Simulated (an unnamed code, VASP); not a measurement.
# How long does r²SCAN take for K2ScInF6?

The system is a crystal of composition K2ScInF6. A run at the r²SCAN level (10 atoms, 3×3×3 k mesh) needed 3.3 min in VASP, with 1 MPI rank on an Intel Xeon Platinum 8375C (Ice Lake).

Cell: 10 atoms, space group Fm-3m, edges of 6.543 Å, angles of 60°, 19.81 Å³ per atom. Single point with forces, stress, Bader charges and fields on a grid, run with the unnamed code. Settings: plane waves to 420 eV with PAW; a 6×6×6 k mesh; no spin polarisation. PBE result: gap 3.58 eV, pressure −0.3 GPa, largest force 0.073 eV/Å.

The cell is the same as above. Single point with forces and stress, run with VASP 6.6.1. Settings: plane waves to 520 eV with PAW (F, In_d, K_sv, Sc_sv); a 3×3×3 k mesh; no spin polarisation. r²SCAN took 3.3 min with 1 MPI rank on an Intel Xeon Platinum 8375C (Ice Lake). Result: gap 4.09 eV, pressure −1.9 GPa, largest force 0.098 eV/Å.

The time of r²SCAN includes a first step with PBE, which took 51 s.

Each step of the r²SCAN run was launched with `mpirun -np 1 vasp_std > vasp.out`.

Each time is the wall time of a single run on a host shared with other jobs, which makes it rough. The unnamed code was a development build of December 2026. Gaps are read on the k mesh, which can miss the band edges. The results hold for the settings shown, and need not be converged.
